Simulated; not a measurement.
# C3H7LiO: results and run times by method

C3H7LiO has 12 atoms, and is taken here as neutral and with spin multiplicity 1. A run at the r²SCAN-D4/def2-SVP level (100 basis functions) finished in 1.1 s, on 2 threads of an Intel Xeon Platinum 8488C (Sapphire Rapids). Every run below took under ten seconds.

Neighbour distances include: C–O 1.37 Å, C–C 1.32 to 1.49 Å, Li–O 1.91 Å, Li–C 2.27 to 2.34 Å. Single points, run with an electronic-structure code. Each run used 2 threads of an Intel Xeon Platinum 8488C (Sapphire Rapids).

| Method | Basis | Energy (hartree) | Wall time | Notes |
| --- | --- | --- | --- | --- |
| r²SCAN-D4 | def2-SVP (100 functions) | −200.94170 | 1.1 s | no search from other starts |
| HF | STO-3G (32 functions) | −197.43151 | 0.14 s |  |

No ratio is drawn from the two times, since the runs differ in settings.

The r²SCAN-D4/def2-SVP run was launched with `dft run input.yaml --threads 2 --pin off --max-ram 4350MiB --events-out events.jsonl --progress --plain --runs-dir runs`.

Each time is the wall time of a single run on a shared host, where other jobs can slow it. The times of the program are those of a development build of December 2026. Unless noted, its times include a search for a lower state from other starts. The results hold for the settings shown, and need not be converged.
